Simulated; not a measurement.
# The cost of calculations on CHAlFSi

CHAlFSi (SMILES [F][AlH-]1[C]=[Si+]1) has 5 atoms, and is taken here as neutral and with spin multiplicity 2. A run at the r²SCAN-D4/def2-SVP level (69 basis functions) finished in 3.3 s, on 1 thread of an Intel Xeon Platinum 8375C (Ice Lake). Every run below took under ten seconds.

Neighbour distances include: Al–Si 2.76 Å, Al–F 1.66 Å, Si–C 1.74 Å, Al–C 1.94 Å. Single points, computed with an electronic-structure code. Settings: unrestricted. Each one ran with 1 thread of an Intel Xeon Platinum 8375C (Ice Lake).

| Method | Basis | Energy (hartree) | Wall time | Notes |
| --- | --- | --- | --- | --- |
| r²SCAN-D4 | def2-SVP (69 functions) | −670.00233 | 3.3 s | no search from other starts |
| HF | STO-3G (29 functions) | −660.51627 | 0.84 s |  |

No cost ratio is given, since the runs differ in settings. ⟨S²⟩ of the unrestricted determinant reaches 1.43, against 0.75 for a pure spin state.

The r²SCAN-D4/def2-SVP run was launched with `dft run input.yaml --threads 1 --pin off --max-ram 2610MiB --events-out events.jsonl --progress --plain --runs-dir runs`.

Times are wall-clock times, each measured once on a shared host, where other jobs can slow it. The times of the program are those of a development build of December 2026. Unless noted, its times include a search for a lower state from other starts. The results hold for the settings shown, and need not be converged.
